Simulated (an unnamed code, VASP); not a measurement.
How long does r²SCAN take for DyIr2Si2?

The system is a crystal of composition DyIr2Si2. A run at the r²SCAN level (5 atoms, 5×5×6 shifted k mesh) needed 22 min in VASP, with 1 MPI rank on an Intel Xeon 6975P-C (Granite Rapids).

Cell: 5 atoms, space group I4/mmm, edges of 5.770 Å, angles of 138.5°, 138.5° and 60.1°, 16.69 Å³ per atom. Single point with forces and stress, computed with the unnamed code. Settings: plane waves to 420 eV with PAW; a 10×10×10 k mesh; no spin polarisation; PBE. Result: no gap, pressure −0.4 GPa, largest force 0.143 eV/Å.

Another cell: 5 atoms, space group I4/mmm, edges of 5.701 Å, angles of 138.6°, 138.6° and 60°, 16.05 Å³ per atom. Single point with forces, stress and populations, run with VASP 6.6.1. Settings: plane waves to 520 eV with PAW (Dy, Ir, Si); a 5×5×6 shifted k mesh; no spin polarisation; symmetry off. r²SCAN took 22 min with 1 MPI rank on an Intel Xeon 6975P-C (Granite Rapids). Result: no gap, pressure 6.4 GPa, largest force 0.695 eV/Å.

The forces show that the atoms are well away from equilibrium. The time of r²SCAN includes a first step with PBE, which took 4.8 min.

Each step of the r²SCAN run was launched with:
    mpirun -np 1 vasp_std > vasp.out

Times are wall-clock times, each measured once on a host shared with other jobs, which makes it rough. Results belong to these settings; their convergence is not shown here.
